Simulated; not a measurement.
# RuAs at 3 levels of theory: results, times and hardware

The system is a crystal of composition RuAs. A relaxation of cell and atoms at the r²SCAN level (8 atoms, 5×8×4 k mesh) took 92 s, on 4 threads of an Arm Neoverse V2. Every run below took under five minutes.

Starting cell: 8 atoms, space group Pnma, edges of 5.732, 3.343 and 6.369 Å, angles of 90°, 15.25 Å³ per atom. Relaxations of cell and atoms, run with an electronic-structure code. Settings: a 5×8×4 k mesh; no spin polarisation. Hardware for each run: 4 threads of an Arm Neoverse V2.

| Method | Basis | Relaxed volume (Å³/atom) | Gap (eV) | Wall time |
| --- | --- | --- | --- | --- |
| RPBE | PAW, 420 eV | 15.73 | none | 43 s |
| revPBE | PAW, 420 eV | 15.65 | none | 42 s |
| r²SCAN | PAW, 500 eV | 15.21 | none | 92 s |

No ratio to RPBE is drawn for r²SCAN, since the runs differ in settings.

The r²SCAN run was launched with `dft run input.yaml --threads 4 --pin off --max-ram 11264MiB --backend cpu --events-out ev --progress --plain --runs-dir out`.

Times are wall-clock times, each measured once on a shared host, where other jobs can slow it. The times of the program are those of a development build of December 2026. The results hold for the settings shown, and need not be converged.
